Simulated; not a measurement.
# How long does r²SCAN take for NbCo2?

The system is a crystal of composition NbCo2. A relaxation of cell and atoms at the r²SCAN level (12 atoms, 6×6×2 k mesh) finished in 7.3 min, on 1 thread of an Arm Neoverse V2.

Starting cell: 12 atoms, space group P6_3/mmc, edges of 4.782, 4.782 and 7.765 Å, angles of 90°, 90° and 120°, 12.81 Å³ per atom. Relaxations of cell and atoms, computed with an electronic-structure code. Further output: populations. Settings: spin-polarised.
- PBE (plane waves to 420 eV with PAW; 12×12×6 mesh): 11 min on 1 thread of an Intel Xeon 6975P-C (Granite Rapids); relaxed volume 12.76 Å³/atom, no gap, net moment 4.69 μB
- r²SCAN (plane waves to 500 eV with PAW; 6×6×2 mesh): 7.3 min on 1 thread of an Arm Neoverse V2; relaxed volume 13.09 Å³/atom, no gap, net moment 15.27 μB

No cost ratio is given, since the runs differ in hardware and settings.

The r²SCAN run was launched with `dft run input.yaml --threads 1 --pin off --max-ram 3072MiB --backend cpu --events-out ev --progress --plain --runs-dir out`.

Each time is the wall time of a single run on a shared host, where other jobs can slow it. The times of the program are those of a development build of December 2026. With spin, its times can include a search for a lower state. Some runs may not have reached the lowest state. The results hold for the settings shown, and need not be converged.
